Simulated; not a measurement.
# CH5AlBNS at 8 levels of theory: results, times and hardware

CH5AlBNS (SMILES C[NH][Al]1[BH][S]1) has 10 atoms, and is taken here as neutral and with spin multiplicity 1. A run at the CCSD(T)/def2-TZVPP level (247 basis functions) needed 76 s, on 4 threads of an Arm Neoverse V2.

Neighbour distances include: Al–S 2.22 Å, B–S 1.80 Å, Al–N 1.76 Å, Al–B 2.00 Å. Single points, run with an electronic-structure code. Each run used 4 threads of an Arm Neoverse V2.

| Method | Basis | Energy (hartree) | Correlation energy (hartree) | HOMO–LUMO gap (eV) | Dipole (D) | Wall time | Notes |
| --- | --- | --- | --- | --- | --- | --- | --- |
| PBE-D4 | def2-TZVPP (247 functions) | −760.97873 | – | 2.63 | 3.08 | 2.1 s | also forces |
| r²SCAN-D4 | def2-TZVPP (247 functions) | −761.31839 | – | 2.99 | 3.15 | 4.4 s | also forces |
| B3LYP-D4 | def2-TZVPP (247 functions) | −761.50108 | – | 4.19 | 3.16 | 3.7 s | also forces |
| PBE0-D4 | def2-TZVPP (247 functions) | −761.04741 | – | 4.53 | – | 2.6 s |  |
| ωB97X-V | def2-TZVPP (247 functions) | −761.30510 | – | 8.83 | – | 6.5 s |  |
| B2PLYP | def2-TZVPP (247 functions) | −761.09217 | – | – | – | 4.3 s | 13 frozen orbitals |
| MP2 | def2-QZVPP (461 functions) | −760.26416 | −0.77769 | – | – | 15 s | 13 frozen orbitals |
| CCSD(T) | def2-TZVPP (247 functions) | −760.26850 | −0.80542 | – | – | 76 s | 13 frozen orbitals |

On like hardware and at like settings, r²SCAN-D4/def2-TZVPP took about 2.0 times as long as PBE-D4/def2-TZVPP, and B3LYP-D4/def2-TZVPP about 1.7 times. No ratio to PBE-D4/def2-TZVPP is drawn for the other higher levels, since the runs differ in settings.

The CCSD(T)/def2-TZVPP run was launched with `dft run in.yaml --threads 4 --pin off --events-out ev --progress --plain --max-ram 10444MiB`.

Each time is the wall time of a single run on a shared host, where other jobs can slow it. The times of the program are those of a development build of December 2026. Unless noted, its times include a search for a lower state from other starts. Results belong to these settings; their convergence is not shown here.
